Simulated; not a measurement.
# The cost of calculations on C4H9FOS

C4H9FOS (SMILES CCCS(=O)CF) has 16 atoms, and is taken here as neutral and with spin multiplicity 1. A run at the r²SCAN-D4/def2-SVP level (147 basis functions) finished in 1.9 s, on 4 threads of an Arm Neoverse V2. Every run below took under ten seconds.

Neighbour distances include: S–O 1.46 Å, C–S 1.85 to 1.88 Å, C–F 1.36 Å, C–C 1.52 Å. Single points, run with an electronic-structure code. Each run used 4 threads of an Arm Neoverse V2.

| Method | Basis | Energy (hartree) | Wall time | Notes |
| --- | --- | --- | --- | --- |
| r²SCAN-D4 | def2-SVP (147 functions) | −730.45545 | 1.9 s | no search from other starts |
| HF | STO-3G (48 functions) | −719.74594 | 0.16 s |  |

No ratio is drawn from the two times, since the runs differ in settings.

The r²SCAN-D4/def2-SVP run was launched with `dft run input.yaml --threads 4 --pin off --max-ram 7830MiB --events-out events.jsonl --progress --plain --runs-dir runs`.

Times are wall-clock times, each measured once on a shared host, where other jobs can slow it. The program was a development build of December 2026, and later builds may differ in speed. Unless noted, its times include a search for a lower state from other starts. The results hold for the settings shown, and need not be converged.
